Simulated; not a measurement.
# GaH5O at 12 levels of theory: results, times and hardware

GaH5O has 7 atoms, and is taken here as neutral and with spin multiplicity 1. A run at the CCSD(T)/def2-TZVPP level (149 basis functions) needed 24 s, on 2 threads of an Arm Neoverse V1. Every run below took under a minute.

Neighbour distances: Ga–O 1.97 Å, Ga–H 1.55 to 1.83 Å, O–H 0.96 Å. The geometry comes from a search for a transition state. Single points, run with an electronic-structure code. Each one ran with 2 threads of an Arm Neoverse V1.

| Method | Basis | Energy (hartree) | Correlation energy (hartree) | HOMO–LUMO gap (eV) | Wall time | Notes |
| --- | --- | --- | --- | --- | --- | --- |
| LDA | def2-TZVPP (149 functions) | −1999.45885 | – | – | 0.85 s |  |
| PBE-D4 | def2-TZVPP (149 functions) | −2002.69195 | – | – | 1.5 s |  |
| B97M-V | def2-TZVPP (149 functions) | −2002.67912 | – | – | 6.5 s |  |
| r²SCAN-D4 | def2-TZVPP (149 functions) | −2003.02184 | – | – | 2.9 s |  |
| HF | STO-3G (28 functions) | −1977.49780 | – | – | 0.15 s |  |
| B3LYP-D4 | def2-TZVPP (149 functions) | −2003.13267 | – | – | 2.0 s |  |
| PBE0-D4 | def2-TZVPP (149 functions) | −2002.73110 | – | 7.36 | 1.9 s |  |
| ωB97M-V | def2-TZVPP (149 functions) | −2002.91926 | – | – | 6.5 s |  |
| PBE-QIDH | def2-TZVPP (149 functions) | −2002.38233 | – | – | 3.5 s | 10 frozen orbitals |
| MP2 | def2-QZVPP (296 functions) | −2001.83125 | −0.79918 | – | 12 s | 10 frozen orbitals |
| RPA@PBE | def2-TZVPP (149 functions) | −2001.79038 | −0.85164 | – | 3.0 s | 10 frozen orbitals |
| CCSD(T) | def2-TZVPP (149 functions) | −2001.54893 | −0.56174 | – | 24 s | 10 frozen orbitals |

With matching settings and hardware, PBE-QIDH/def2-TZVPP took about 2.3 times as long as PBE-D4/def2-TZVPP, RPA@PBE/def2-TZVPP about 2.0 times and CCSD(T)/def2-TZVPP about 16 times. No ratio to PBE-D4/def2-TZVPP is drawn for MP2/def2-QZVPP, since the runs differ in settings.

The CCSD(T)/def2-TZVPP run was launched with `dft run in.yaml --threads 2 --pin off --events-out ev --progress --plain --max-ram 4352MiB`.

Each time is the wall time of a single run on a host shared with other jobs, which makes it rough. The times of the program are those of a development build of December 2026. Unless noted, its times include a search for a lower state from other starts. The results hold for the settings shown, and need not be converged.
